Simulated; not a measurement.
What PBE and HSE06 cost for Ga16BiAs15

The system is a periodic cell of composition Ga16BiAs15. A run at the HSE06 level (64 atoms, 1×1×1 k mesh) finished in 36 s, on one NVIDIA H100 GPU and 11 threads of an AMD EPYC 7R13 (Zen 3). Every run below took under a minute.

Cell: 64 atoms, edges of 11.399 Å, angles of 90°, 23.14 Å³ per atom. Single points with forces, populations and analysis of states, run with an electronic-structure code. Settings: a 1×1×1 k mesh; no spin polarisation. Hardware for each run: one NVIDIA H100 GPU and 11 threads of an AMD EPYC 7R13 (Zen 3).

Method  Basis        Gap (eV)  Largest force (eV/Å)  Wall time
PBE     PAW, 420 eV  0.15      0.090                 3.8 s
r²SCAN  PAW, 500 eV  0.62      0.110                 5.8 s
HSE06   PAW, 420 eV  1.07      0.162                 36 s

No ratio to PBE is drawn for r²SCAN or HSE06, because of different settings or a GPU on a shared host. The gap is 0.92 eV wider with HSE06 than with PBE.

The HSE06 run was launched with:
    dft run in.yaml --threads 11 --pin off --max-ram 154850MiB --runs-dir r --events-out ev --progress --plain --backend cuda --devices 0, --max-vram 75GiB

Each time is the wall time of a single run on a shared host, where other jobs can slow it. Other jobs may have used the GPU too. The program was a development build of December 2026, and later builds may differ in speed. Gaps are read on the k mesh, which can miss the band edges. The results hold for the settings shown, and need not be converged.
